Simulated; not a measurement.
# C3H2Se: results and run times by method

C3H2Se has 6 atoms, and is taken here as neutral and with spin multiplicity 1. A run at the CCSD(T)/def2-TZVPP level (169 basis functions) took 65 s, on 2 threads of an Arm Neoverse V2. Every run below took under five minutes.

Neighbour distances: C–Se 1.85 Å, C–C 1.27 to 1.33 Å, Se–H 1.47 Å, C–H 1.09 Å. Single points, run with an electronic-structure code. Settings: def2-TZVPP (169 functions). Hardware for each run: 2 threads of an Arm Neoverse V2.
- PBE-D4: 2.1 s; energy −2516.43919 hartree
- r²SCAN-D4: 4.9 s; energy −2516.86013 hartree
- B3LYP-D4: 3.1 s; energy −2516.98947 hartree
- PBE0-D4: 3.0 s; energy −2516.51235 hartree, HOMO–LUMO gap 4.10 eV
- ωB97M-V: 9.5 s; energy −2516.75908 hartree
- CCSD(T) (12 frozen orbitals): 65 s; energy −2515.24732 hartree, correlation energy −0.76601 hartree

With matching settings and hardware, r²SCAN-D4 took about 2.3 times as long as PBE-D4, ωB97M-V about 4.5 times and CCSD(T) about 31 times.

The CCSD(T) run was launched with `dft run in.yaml --threads 2 --pin off --events-out ev --progress --plain --max-ram 4352MiB`.

Each time is the wall time of a single run on a host shared with other jobs, which makes it rough. The program was a development build of December 2026, and later builds may differ in speed. Unless noted, its times include a search for a lower state from other starts. Results belong to these settings; their convergence is not shown here.
